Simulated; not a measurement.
# The cost of calculations on Hf2Si

The system is a crystal of composition Hf2Si. A relaxation of cell and atoms at the r²SCAN level (3 atoms, 6×6×4 k mesh) took 93 s, on 1 thread of an Arm Neoverse V1. Every run below took under five minutes.

Starting cell: 3 atoms, space group P6/mmm, edges of 3.858, 3.858 and 4.166 Å, angles of 90°, 90° and 120°, 17.91 Å³ per atom. Relaxations of cell and atoms, computed with an electronic-structure code. Settings: a 6×6×4 k mesh; no spin polarisation.
- PBE (plane waves to 420 eV with PAW): 31 s on 1 thread of an Intel Xeon Platinum 8488C (Sapphire Rapids); relaxed volume 18.63 Å³/atom, no gap
- r²SCAN (plane waves to 500 eV with PAW): 93 s on 1 thread of an Arm Neoverse V1; relaxed volume 18.10 Å³/atom, no gap

No cost ratio is given, since the runs differ in hardware and settings.

The r²SCAN run was launched with `dft run input.yaml --threads 1 --pin off --max-ram 3072MiB --backend cpu --events-out ev --progress --plain --runs-dir out`.

Times are wall-clock times, each measured once on a shared host, where other jobs can slow it. The times of the program are those of a development build of December 2026. The results hold for the settings shown, and need not be converged.
